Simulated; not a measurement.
# Timings for CH3AlGeSi: HF and r²SCAN

CH3AlGeSi has 7 atoms, and is taken here as neutral and with spin multiplicity 1. A run at the r²SCAN-D4/def2-SVP level (97 basis functions) finished in 4.8 s, on 1 thread of an Intel Xeon at 2.5 GHz (Skylake/Cascade Lake). Every run below took under ten seconds.

Neighbour distances include: Al–Ge 2.36 Å, Al–Si 2.58 Å, Si–C 1.78 Å, Al–C 1.98 Å. Single points, run with an electronic-structure code. Each one ran with 1 thread of an Intel Xeon at 2.5 GHz (Skylake/Cascade Lake).

| Method | Basis | Energy (hartree) | HOMO–LUMO gap (eV) | Wall time | Notes |
| --- | --- | --- | --- | --- | --- |
| r²SCAN-D4 | def2-SVP (97 functions) | −2648.18003 | 1.39 | 4.8 s | no search from other starts |
| HF | STO-3G (44 functions) | −2615.27792 | – | 1.1 s |  |

No ratio is drawn from the two times, since the runs differ in settings.

The r²SCAN-D4/def2-SVP run was launched with `dft run input.yaml --threads 1 --pin off --max-ram 2610MiB --events-out events.jsonl --progress --plain --runs-dir runs`.

Times are wall-clock times, each measured once on a shared host, where other jobs can slow it. The times of the program are those of a development build of December 2026. Unless noted, its times include a search for a lower state from other starts. Results belong to these settings; their convergence is not shown here.
